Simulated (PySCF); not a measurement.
# C3H3BrN: results and run times by method

C3H3BrN (SMILES N=C=CC=[Br+]) has 8 atoms, and is taken here with a charge of +1 and with spin multiplicity 1. A run at the B3LYP-D3(BJ)/def2-TZVP level (190 basis functions) finished in 19 s in PySCF, on 1 thread of an Intel Xeon at 2.7 GHz.

Neighbour distances include: C–Br 1.82 Å, C–N 1.15 Å, C–C 1.36 to 1.39 Å, N–H 1.01 Å. Single points, computed with PySCF 2.14.0 (with in-house routines). Settings: def2-TZVP (190 functions); density fitting. Hardware for each run: 1 thread of an Intel Xeon at 2.7 GHz.
- HF: 4.9 s; energy −2741.96998 hartree, HOMO–LUMO gap 11.38 eV
- B3LYP-D3(BJ): 19 s; energy −2744.80585 hartree, HOMO–LUMO gap 4.82 eV

At the same numerical settings on the same kind of machine, B3LYP-D3(BJ) took about 4.0 times as long as HF.

Each time is the wall time of a single run on a host shared with other jobs, which makes it rough. The results hold for the settings shown, and need not be converged.
